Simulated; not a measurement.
# La2O3: results and run times by method

The system is a crystal of composition La2O3. A run at the r²SCAN level (5 atoms, 6×6×6 k mesh) needed 17 s, on 1 thread of an Arm Neoverse V1. Every run below took under five minutes.

Starting cell: 5 atoms, space group R-3m, edges of 8.557 Å, angles of 25.7°, 20.72 Å³ per atom. Relaxation of cell and atoms, run with an electronic-structure code. Settings: plane waves to 420 eV with PAW; a 6×6×6 k mesh; no spin polarisation. PBE took 1.8 min on 1 thread of an Arm Neoverse V1. Result: relaxed volume 21.94 Å³/atom, gap 3.94 eV.

Another cell: 5 atoms, space group R-3m, edges of 9.005 Å, angles of 24.4°, 21.94 Å³ per atom. Single point with forces and stress, computed with an electronic-structure code. Settings: plane waves to 500 eV with PAW; a 6×6×6 k mesh; no spin polarisation. r²SCAN took 17 s on 1 thread of an Arm Neoverse V1. Result: gap 4.39 eV, pressure −0.8 GPa, largest force 0.071 eV/Å.

The r²SCAN run was launched with `dft run input.yaml --threads 1 --pin off --max-ram 2560MiB --backend cpu --events-out ev --progress --plain --runs-dir out`.

Each time is the wall time of a single run on a host shared with other jobs, which makes it rough. The times of the program are those of a development build of December 2026. Gaps are read on the k mesh, which can miss the band edges. Results belong to these settings; their convergence is not shown here.
